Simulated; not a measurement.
# Timings for AlGeH4SF: revPBE0 and BHLYP

AlGeH4SF has 8 atoms, and is taken here as neutral and with spin multiplicity 3, which need not be its ground state. A run at the BHLYP/def2-TZVPD level (219 basis functions) needed 20 s, on 4 threads of an Arm Neoverse V2. Every run below took under a minute.

Neighbour distances include: Ge–S 2.49 Å, Al–Ge 2.49 Å, Ge–F 1.75 Å, Al–S 2.38 Å. Single point, run with an electronic-structure code. Settings: def2-mTZVPP (129 functions); restricted open-shell. revPBE0 took 3.9 s on 4 threads of an Arm Neoverse V2. Result: energy −2819.53074 hartree.

Another geometry was used too. Neighbour distances include: Ge–S 2.49 Å, Al–Ge 2.50 Å, Ge–F 1.82 Å, Al–S 2.35 Å. The geometry need not be a minimum. Single point with forces, run with an electronic-structure code. Settings: def2-TZVPD (219 functions); unrestricted. BHLYP took 20 s on 4 threads of an Arm Neoverse V2. Result: energy −2819.78265 hartree, dipole 2.91 D.

The BHLYP/def2-TZVPD run was launched with `dft run in.yaml --threads 4 --pin off --events-out ev --progress --plain --max-ram 10444MiB`.

Times are wall-clock times, each measured once on a shared host, where other jobs can slow it. The program was a development build of December 2026, and later builds may differ in speed. Unless noted, its times include a search for a lower state from other starts. The results hold for the settings shown, and need not be converged.
